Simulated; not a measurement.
What PBE and CCSD(T) cost for TaO2

TaO2 has 3 atoms, and is taken here with a charge of −1 and with spin multiplicity 3, which need not be its ground state. A run at the CCSD(T)/def2-TZVPPD level (139 basis functions) finished in 20 s, on 2 threads of an Arm Neoverse V2, building on an earlier run. Every run below took under a minute.

Neighbour distances: Ta–O 1.78 Å. Single points, computed with an electronic-structure code. Settings: unrestricted; no search from other starts; core potential; started from an earlier run. Hardware for each run: 2 threads of an Arm Neoverse V2.

Method      Basis                        Energy (hartree)  Correlation energy (hartree)  Wall time  Notes
PBE-D4      def2-TZVPD (123 functions)   −207.52341        –                             2.1 s
revPBE-D4   def2-TZVPD (123 functions)   −207.66415        –                             2.1 s
r²SCAN-D4   def2-TZVPD (123 functions)   −207.59305        –                             9.0 s
B3LYP-D4    def2-TZVPD (123 functions)   −207.65108        –                             4.9 s
LC-ωPBE     def2-TZVPD (123 functions)   −207.54068        –                             4.7 s
r²SCAN0-D4  def2-TZVPD (123 functions)   −207.50048        –                             9.5 s
B2PLYP      def2-TZVPD (123 functions)   −207.41725        –                             4.6 s      2 frozen orbitals
MP2         def2-TZVPD (123 functions)   −207.08332        −0.82863                      1.2 s      2 frozen orbitals
RPA@PBE     def2-TZVPD (123 functions)   −207.37958        −1.18928                      3.3 s      2 frozen orbitals
CCSD(T)     def2-TZVPPD (139 functions)  −207.14674        −0.88588                      20 s       2 frozen orbitals

No ratio to PBE-D4/def2-TZVPD is drawn for the higher levels, because of different settings or a start from an earlier run. The highest filled level lies above zero in at least one run, where the extra charge is then held only by the finite basis.

The CCSD(T)/def2-TZVPPD run was launched with:
    dft run in.yaml --threads 2 --pin off --events-out ev --progress --plain --max-ram 4352MiB

Times are wall-clock times, each measured once on a host shared with other jobs, which makes it rough. The times of the program are those of a development build of December 2026. Results belong to these settings; their convergence is not shown here.
